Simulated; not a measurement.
# The cost of calculations on C7H6OS

C7H6OS (SMILES C#Cc1sccc1OC) has 15 atoms, and is taken here as neutral and with spin multiplicity 1. A run at the CCSD(T)/def2-SVP level (160 basis functions) finished in 80 s, on 2 threads of an Intel Xeon Platinum 8259CL (Cascade Lake).

Neighbour distances: C–S 1.72 to 1.76 Å, C–O 1.35 to 1.42 Å, C–C 1.23 to 1.43 Å, C–H 1.08 to 1.11 Å. Single points, computed with an electronic-structure code. Each run used 2 threads of an Intel Xeon Platinum 8259CL (Cascade Lake).

| Method | Basis | Energy (hartree) | Correlation energy (hartree) | Wall time | Notes |
| --- | --- | --- | --- | --- | --- |
| MP2 | def2-TZVPP (374 functions) | −742.50802 | −1.51405 | 31 s | 13 frozen orbitals |
| CCSD(T) | def2-SVP (160 functions) | −741.79907 | −1.33286 | 80 s | 13 frozen orbitals |

No cost ratio is given, since the runs differ in settings.

Another geometry was used too. Neighbour distances: C–S 1.71 to 1.74 Å, C–O 1.36 to 1.41 Å, C–C 1.20 to 1.42 Å, C–H 1.05 to 1.10 Å. Single point, run with an electronic-structure code. Settings: def2-SVP (160 functions); no search from other starts. r²SCAN-D4 took 3.9 s on 2 threads of an Intel Xeon Platinum 8259CL (Cascade Lake). Result: energy −743.07318 hartree, HOMO–LUMO gap 3.58 eV.

The CCSD(T)/def2-SVP run was launched with `dft run input.yaml --threads 2 --pin off --max-ram 5220MiB --events-out events.jsonl --progress --plain --runs-dir runs`.

Times are wall-clock times, each measured once on a host shared with other jobs, which makes it rough. The times of the program are those of a development build of December 2026. Unless noted, its times include a search for a lower state from other starts. The results hold for the settings shown, and need not be converged.
